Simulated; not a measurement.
# NaBHS: results and run times by method

NaBHS has 4 atoms, and is taken here with a charge of −1 and with spin multiplicity 1. A run at the CCSD(T)/def2-TZVPPD level (140 basis functions) needed 20 s, on 2 threads of an Arm Neoverse V2. Every run below took under a minute.

Neighbour distances: B–S 1.62 Å, B–H 1.18 Å. No bond of normal length joins Na and BHS, which come within 3.53 Å. Single points, computed with an electronic-structure code. Settings: def2-TZVPPD (140 functions). Hardware for each run: 2 threads of an Arm Neoverse V2.

| Method | Energy (hartree) | Correlation energy (hartree) | HOMO–LUMO gap (eV) | Wall time | Notes |
| --- | --- | --- | --- | --- | --- |
| PBE-D4 | −585.64709 | – | – | 2.5 s |  |
| r²SCAN-D4 | −585.88813 | – | – | 6.0 s |  |
| B3LYP-D4 | −586.01440 | – | – | 3.8 s |  |
| PBE0-D4 | −585.68903 | – | 1.22 | 2.8 s |  |
| ωB97M-V | −585.90473 | – | – | 10 s |  |
| CCSD(T) | −585.16792 | −0.50719 | – | 20 s | 7 frozen orbitals |

With matching settings and hardware, r²SCAN-D4 took about 2.4 times as long as PBE-D4, ωB97M-V about 4.1 times and CCSD(T) about 8.1 times. The highest filled level lies above zero in at least one run, where the extra charge is then held only by the finite basis.

The CCSD(T) run was launched with `dft run in.yaml --threads 2 --pin off --events-out ev --progress --plain --max-ram 4352MiB`.

Times are wall-clock times, each measured once on a host shared with other jobs, which makes it rough. The program was a development build of December 2026, and later builds may differ in speed. Unless noted, its times include a search for a lower state from other starts. Results belong to these settings; their convergence is not shown here.
